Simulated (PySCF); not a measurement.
# The cost of calculations on CBBr2N

CBBr2N (SMILES N#CB(Br)Br) has 5 atoms, and is taken here as neutral and with spin multiplicity 1. An NMR calculation at the B3LYP/pcSseg-2 level (234 basis functions) took 28 s in PySCF, on 1 thread of an Arm Neoverse V1. Every run below took under a minute.

Neighbour distances: B–Br 1.89 Å, C–N 1.16 Å, B–C 1.53 Å. NMR calculations, run with PySCF 2.14.0 (with in-house routines). Settings: pcSseg-2 (234 functions); density fitting. Each one ran with 1 thread of an Arm Neoverse V1.

| Method | Mean C shielding (ppm) | HOMO–LUMO gap (eV) | Wall time |
| --- | --- | --- | --- |
| KT2 | 60.8 | 3.73 | 33 s |
| PBE | 49.5 | 3.65 | 34 s |
| B3LYP | 50.5 | 5.31 | 28 s |
| BHandHLYP | 56.0 | 7.88 | 28 s |
| PBE0 | 54.0 | 5.74 | 28 s |

With matching settings and hardware, PBE0 took about 0.82 times as long as PBE. A ratio under one can come from fewer iterations or a quieter host.

Times are wall-clock times, each measured once on a shared host, where other jobs can slow it. The results hold for the settings shown, and need not be converged.
